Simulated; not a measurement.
# How long does PBE0 take for Ca3H4O5?

Ca3H4O5 has 12 atoms, and is taken here with a charge of +1 and with spin multiplicity 2. A run at the PBE0-D4/def2-TZVP level (287 basis functions) finished in 42 s, on 4 threads of an Arm Neoverse V2. Every run below took under a minute.

Neighbour distances: Ca–Ca 3.17 to 3.29 Å, Ca–O 2.05 to 2.35 Å, O–H 0.96 Å. Single points, computed with an electronic-structure code. Settings: def2-TZVP (287 functions); unrestricted; no search from other starts. Hardware for each run: 4 threads of an Arm Neoverse V2.

| Method | Energy (hartree) | Wall time | Notes |
| --- | --- | --- | --- |
| BLYP-D4 | −2411.63317 | 34 s | started from an earlier run |
| PBE-D4 | −2410.58742 | 32 s | started from an earlier run |
| PBE0-D4 | −2410.68750 | 42 s |  |

No ratio to PBE-D4 is drawn for PBE0-D4, since the runs differ in settings.

The PBE0-D4 run was launched with `dft run in.yaml --threads 4 --pin off --events-out ev --progress --plain --max-ram 4787MiB`.

Each time is the wall time of a single run on a host shared with other jobs, which makes it rough. The program was a development build of December 2026, and later builds may differ in speed. Results belong to these settings; their convergence is not shown here.
